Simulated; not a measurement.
# The cost of calculations on C2H6MgO

C2H6MgO has 10 atoms, and is taken here as neutral and with spin multiplicity 1. A run at the r²SCAN-D4/def2-SVP level (90 basis functions) took 1.6 s, on 2 threads of an Arm Neoverse V1. Every run below took under ten seconds.

Neighbour distances include: Mg–O 1.96 Å, Mg–C 2.11 Å, C–O 1.41 Å, Mg–H 1.62 to 1.97 Å. Single points, computed with an electronic-structure code. Each one ran with 2 threads of an Arm Neoverse V1.

| Method | Basis | Energy (hartree) | HOMO–LUMO gap (eV) | Wall time | Notes |
| --- | --- | --- | --- | --- | --- |
| r²SCAN-D4 | def2-SVP (90 functions) | −354.60976 | 0.23 | 1.6 s | no search from other starts |
| HF | STO-3G (30 functions) | −349.03736 | – | 0.12 s |  |

No ratio is drawn from the two times, since the runs differ in settings.

The r²SCAN-D4/def2-SVP run was launched with `dft run input.yaml --threads 2 --pin off --max-ram 5220MiB --events-out events.jsonl --progress --plain --runs-dir runs`.

Each time is the wall time of a single run on a shared host, where other jobs can slow it. The times of the program are those of a development build of December 2026. Unless noted, its times include a search for a lower state from other starts. The results hold for the settings shown, and need not be converged.
